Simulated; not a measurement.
# What PBE and CCSD(T) cost for CH7AlN

CH7AlN has 10 atoms, and is taken here with a charge of +1 and with spin multiplicity 1. A run at the CCSD(T)/def2-TZVPP level (202 basis functions) needed 32 s, on 2 threads of an Arm Neoverse V2. Every run below took under a minute.

Neighbour distances include: Al–N 1.94 Å, C–N 1.27 Å, Al–H 1.56 Å, N–H 1.02 Å. No bond of normal length joins CH5AlN and H2, which come within 2.78 Å. Single points, computed with an electronic-structure code. Settings: def2-TZVPP (202 functions). Hardware for each run: 2 threads of an Arm Neoverse V2.

| Method | Energy (hartree) | Correlation energy (hartree) | HOMO–LUMO gap (eV) | Wall time | Notes |
| --- | --- | --- | --- | --- | --- |
| PBE-D4 | −338.98184 | – | – | 1.7 s |  |
| r²SCAN-D4 | −339.16210 | – | – | 3.2 s |  |
| B3LYP-D4 | −339.29530 | – | – | 1.9 s |  |
| PBE0-D4 | −339.01704 | – | 6.18 | 2.0 s |  |
| ωB97M-V | −339.17589 | – | – | 7.0 s |  |
| CCSD(T) | −338.62165 | −0.52014 | – | 32 s | 7 frozen orbitals |

On like hardware and at like settings, r²SCAN-D4 took about 1.9 times as long as PBE-D4, ωB97M-V about 4.1 times and CCSD(T) about 19 times.

The CCSD(T) run was launched with `dft run in.yaml --threads 2 --pin off --events-out ev --progress --plain --max-ram 4352MiB`.

Each time is the wall time of a single run on a host shared with other jobs, which makes it rough. The program was a development build of December 2026, and later builds may differ in speed. Unless noted, its times include a search for a lower state from other starts. Results belong to these settings; their convergence is not shown here.
